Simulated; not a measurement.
What r²SCAN and CCSD(T) cost for C4H8O2Si

C4H8O2Si (SMILES C[SiH](C=O)CC=O) has 15 atoms, and is taken here as neutral and with spin multiplicity 1. A run at the CCSD(T)/def2-SVP level (142 basis functions) took 98 s, on 2 threads of an AMD EPYC (Zen 3). Every run below took under five minutes.

Neighbour distances include: Si–C 1.87 to 1.93 Å, C–O 1.21 to 1.22 Å, C–C 1.51 Å, Si–H 1.50 Å. Single points, run with an electronic-structure code. Each run used 2 threads of an AMD EPYC (Zen 3).

Method   Basis                       Energy (hartree)  Correlation energy (hartree)  Wall time  Notes
MP2      def2-TZVPP (340 functions)  −596.14982        −1.24047                      37 s       11 frozen orbitals
CCSD(T)  def2-SVP (142 functions)    −595.54451        −1.09651                      98 s       11 frozen orbitals

No ratio is drawn from the two times, since the runs differ in settings.

Another geometry was used too. Neighbour distances include: Si–C 1.90 to 1.93 Å, C–O 1.20 Å, C–C 1.48 Å, Si–H 1.47 Å. Single point, computed with an electronic-structure code. Settings: def2-SVP (142 functions); no search from other starts. r²SCAN-D4 took 5.4 s on 2 threads of an AMD EPYC (Zen 3). Result: energy −596.64323 hartree, HOMO–LUMO gap 3.22 eV.

The CCSD(T)/def2-SVP run was launched with:
    dft run input.yaml --threads 2 --pin off --max-ram 5220MiB --events-out events.jsonl --progress --plain --runs-dir runs

Times are wall-clock times, each measured once on a host shared with other jobs, which makes it rough. The times of the program are those of a development build of December 2026. Unless noted, its times include a search for a lower state from other starts. The results hold for the settings shown, and need not be converged.
